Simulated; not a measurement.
# The cost of calculations on C4H2N2OSe

C4H2N2OSe (SMILES N#Cc1oncc1[SeH]) has 10 atoms, and is taken here as neutral and with spin multiplicity 1. A run at the r²SCAN-D4/def2-SVP level (140 basis functions) needed 1.9 s, on 4 threads of an Arm Neoverse V1. Every run below took under ten seconds.

Neighbour distances include: C–Se 1.88 Å, N–O 1.34 Å, C–O 1.35 Å, C–N 1.15 to 1.30 Å. Single points, computed with an electronic-structure code. Each run used 4 threads of an Arm Neoverse V1.

| Method | Basis | Energy (hartree) | Wall time | Notes |
| --- | --- | --- | --- | --- |
| r²SCAN-D4 | def2-SVP (140 functions) | −2739.08520 | 1.9 s | no search from other starts |
| HF | STO-3G (55 functions) | −2705.58948 | 0.26 s |  |

No cost ratio is given, since the runs differ in settings.

The r²SCAN-D4/def2-SVP run was launched with `dft run input.yaml --threads 4 --pin off --max-ram 7830MiB --events-out events.jsonl --progress --plain --runs-dir runs`.

Times are wall-clock times, each measured once on a host shared with other jobs, which makes it rough. The times of the program are those of a development build of December 2026. Unless noted, its times include a search for a lower state from other starts. Results belong to these settings; their convergence is not shown here.
